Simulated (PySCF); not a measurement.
# The cost of calculations on C2O

C2O (SMILES [C+]=C=O) has 3 atoms, and is taken here with a charge of +1 and with spin multiplicity 2. A run at the PBE0-D3(BJ)/jun-cc-pV(T+d)Z level (117 basis functions) took 2.6 s in PySCF, on 1 thread of an Arm Neoverse V1. Every run below took under ten seconds.

Neighbour distances: C–O 1.12 Å, C–C 1.51 Å. Single points, computed with PySCF 2.14.0 (with in-house routines). Settings: unrestricted; density fitting. Each one ran with 1 thread of an Arm Neoverse V1.
- B3LYP-D3(BJ) (def2-TZVP, 93 functions): 1.9 s; energy −150.90871 hartree
- PBE0-D3(BJ) (jun-cc-pV(T+d)Z, 117 functions): 2.6 s; energy −150.72473 hartree

No cost ratio is given, since the runs differ in settings.

Times are wall-clock times, each measured once on a host shared with other jobs, which makes it rough. The results hold for the settings shown, and need not be converged.
